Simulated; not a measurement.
# BSiH4OF at 11 levels of theory: results, times and hardware

BSiH4OF (SMILES OB(F)[SiH3]) has 8 atoms, and is taken here as neutral and with spin multiplicity 1. A run at the CCSD(T)/def2-TZVPP level (191 basis functions) needed 38 s, on 2 threads of an Intel Xeon Platinum 8488C (Sapphire Rapids). Every run below took under a minute.

Neighbour distances include: B–Si 2.04 Å, B–F 1.33 Å, B–O 1.35 Å, Si–H 1.49 Å. Single points, run with an electronic-structure code. Each run used 2 threads of an Intel Xeon Platinum 8488C (Sapphire Rapids).

| Method | Basis | Energy (hartree) | Correlation energy (hartree) | HOMO–LUMO gap (eV) | Dipole (D) | Wall time | Notes |
| --- | --- | --- | --- | --- | --- | --- | --- |
| LDA | def2-TZVPP (191 functions) | −489.37123 | – | 5.49 | – | 1.0 s |  |
| BLYP-D4 | def2-TZVPP (191 functions) | −491.98382 | – | 5.65 | – | 1.8 s |  |
| B97M-V | def2-TZVPP (191 functions) | −491.88892 | – | 6.13 | – | 5.5 s |  |
| r²SCAN-D4 | def2-TZVPP (191 functions) | −491.88965 | – | 6.15 | 2.04 | 3.5 s | also forces |
| HSE06-D4 | def2-TZVPP (191 functions) | −491.66285 | – | 7.10 | – | 2.6 s |  |
| LC-ωPBE | def2-TZVPP (191 functions) | −491.80239 | – | 12.91 | – | 1.9 s |  |
| PBE0-D4 | def2-TZVPP (191 functions) | −491.67909 | – | 7.88 | – | 2.4 s |  |
| PBE-QIDH | def2-TZVPP (191 functions) | −491.56529 | – | – | – | 4.1 s | 8 frozen orbitals |
| MP2 | def2-QZVPP (361 functions) | −491.24174 | −0.77057 | – | – | 15 s | 8 frozen orbitals |
| RPA@PBE | def2-TZVPP (191 functions) | −491.55998 | −1.15998 | – | – | 3.6 s | 8 frozen orbitals |
| CCSD(T) | def2-TZVPP (191 functions) | −491.21943 | −0.76654 | – | – | 38 s | 8 frozen orbitals |

With matching settings and hardware, PBE-QIDH/def2-TZVPP took about 4.1 times as long as LDA/def2-TZVPP, RPA@PBE/def2-TZVPP about 3.6 times and CCSD(T)/def2-TZVPP about 38 times. No ratio to LDA/def2-TZVPP is drawn for r²SCAN-D4/def2-TZVPP or MP2/def2-QZVPP, since the runs differ in settings.

The CCSD(T)/def2-TZVPP run was launched with `dft run in.yaml --threads 2 --pin off --events-out ev --progress --plain --max-ram 4352MiB`.

Each time is the wall time of a single run on a shared host, where other jobs can slow it. The program was a development build of December 2026, and later builds may differ in speed. Unless noted, its times include a search for a lower state from other starts. Results belong to these settings; their convergence is not shown here.
